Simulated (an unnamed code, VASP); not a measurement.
# The cost of calculations on Sn10O10

The system is a slab of composition Sn10O10. A relaxation of the atoms at the r²SCAN level (20 atoms, 7×6×1 k mesh) needed 27 min in the unnamed code, on 2 threads of an Intel Xeon 6975P-C (Granite Rapids).

Cell: 20 atoms, edges of 3.836, 3.836 and 36.353 Å, angles of 90°. Single point with forces and stress, run with VASP 6.6.1. Settings: plane waves to 520 eV with PAW (O, Sn_d); a 9×9×1 k mesh; no spin polarisation; PBE-D3(BJ). Result: gap 0.35 eV, largest force 0.093 eV/Å.

Another structure of this composition, at the start: 20 atoms, edges of 5.385, 6.233 and 25.719 Å, angles of 90°, 90° and 115.6°. Relaxation of the atoms, computed with the unnamed code. Settings: plane waves to 500 eV with PAW; a 7×6×1 k mesh; no spin polarisation. r²SCAN took 27 min on 2 threads of an Intel Xeon 6975P-C (Granite Rapids). Result: gap 0.68 eV.

The r²SCAN run was launched with `dft run input.yaml --threads 2 --pin off --max-ram 5120MiB --backend cpu --events-out ev --progress --plain --runs-dir out`.

Times are wall-clock times, each measured once on a shared host, where other jobs can slow it. The unnamed code was a development build of December 2026, and later builds may differ in speed. Gaps lie between the cell's highest filled and lowest empty level on the k mesh. The results hold for the settings shown, and need not be converged.
